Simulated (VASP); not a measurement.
Timings for Bi6Te: PBE and r²SCAN

The system is a crystal of composition Bi6Te. A run at the r²SCAN level (7 atoms, 6×6×10 k mesh) took 23 min in VASP, with 1 MPI rank on an Intel Xeon (Emerald Rapids).

Cell: 7 atoms, space group P6/mmm, edges of 9.226, 9.226 and 3.254 Å, angles of 90°, 90° and 120°, 34.27 Å³ per atom. Single points with forces, stress and fields on a grid, computed with VASP 6.6.1. Settings: a 6×6×10 k mesh; no spin polarisation.

Method  Basis                   Gap (eV)  Pressure (GPa)  Largest force (eV/Å)  Wall time  Hardware
PBE     PAW (Bi_d, Te), 520 eV  none      −0.1            0.002                 19 min     1 MPI rank, Intel Xeon Platinum 8259CL (Cascade Lake)
r²SCAN  PAW (Bi_d, Te), 550 eV  none      −0.9            0.076                 23 min     1 MPI rank, Intel Xeon (Emerald Rapids)

No cost ratio is given, since the runs differ in hardware and settings. The time of r²SCAN includes a first step with PBE, which took 5.6 min.

Each step of the r²SCAN run was launched with:
    mpirun -np 1 vasp_std > vasp.out

Times are wall-clock times, each measured once on a shared host, where other jobs can slow it. The results hold for the settings shown, and need not be converged.
